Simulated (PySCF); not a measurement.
# What BLYP and PBE0 cost for C5H6Cl2

C5H6Cl2 (SMILES C=C=C(C)C(Cl)Cl) has 13 atoms, and is taken here as neutral and with spin multiplicity 1. An NMR calculation at the PBE0/pcSseg-1 level (163 basis functions) needed 19 s in PySCF, on 1 thread of an Arm Neoverse V1. Every run below took under a minute.

Neighbour distances: C–Cl 1.79 Å, C–C 1.29 to 1.50 Å, C–H 1.08 to 1.09 Å. NMR calculations, run with PySCF 2.14.0 (with in-house routines). Settings: density fitting. Each one ran with 1 thread of an Arm Neoverse V1.
- BLYP (3-21G, 83 functions): 6.7 s; mean C shielding 114.8 ppm, mean H shielding 29.45 ppm, HOMO–LUMO gap 5.20 eV
- PBE0 (pcSseg-1, 163 functions; also field gradients): 19 s; mean C shielding 85.0 ppm, mean H shielding 27.84 ppm, HOMO–LUMO gap 7.26 eV

No ratio is drawn from the two times, since the runs differ in settings.

Times are wall-clock times, each measured once on a host shared with other jobs, which makes it rough. The results hold for the settings shown, and need not be converged.
